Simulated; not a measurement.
# The cost of calculations on C4H5NSSe

C4H5NSSe (SMILES C[Se]c1cscn1) has 12 atoms, and is taken here as neutral and with spin multiplicity 1. A run at the CCSD(T)/def2-SVP level (145 basis functions) needed 42 s, on 4 threads of an Arm Neoverse V1. Every run below took under a minute.

Neighbour distances include: C–Se 1.90 to 1.95 Å, C–S 1.72 to 1.73 Å, C–N 1.30 to 1.37 Å, C–C 1.38 Å. Single points, run with an electronic-structure code. Each run used 4 threads of an Arm Neoverse V1.
- MP2 (def2-TZVPP, 315 functions; 19 frozen orbitals): 12 s; energy −3007.56463 hartree, correlation energy −1.29926 hartree
- CCSD(T) (def2-SVP, 145 functions; 19 frozen orbitals): 42 s; energy −3006.73625 hartree, correlation energy −1.14734 hartree

No ratio is drawn from the two times, since the runs differ in settings.

Another geometry was used too. Neighbour distances include: C–Se 1.89 to 1.95 Å, C–S 1.72 to 1.73 Å, C–N 1.28 to 1.35 Å, C–C 1.36 Å. Single point, computed with an electronic-structure code. Settings: def2-SVP (145 functions); no search from other starts. r²SCAN-D4 took 2.3 s on 4 threads of an Arm Neoverse V1. Result: energy −3009.19310 hartree.

The CCSD(T)/def2-SVP run was launched with `dft run input.yaml --threads 4 --pin off --max-ram 7830MiB --events-out events.jsonl --progress --plain --runs-dir runs`.

Times are wall-clock times, each measured once on a shared host, where other jobs can slow it. The times of the program are those of a development build of December 2026. Unless noted, its times include a search for a lower state from other starts. The results hold for the settings shown, and need not be converged.
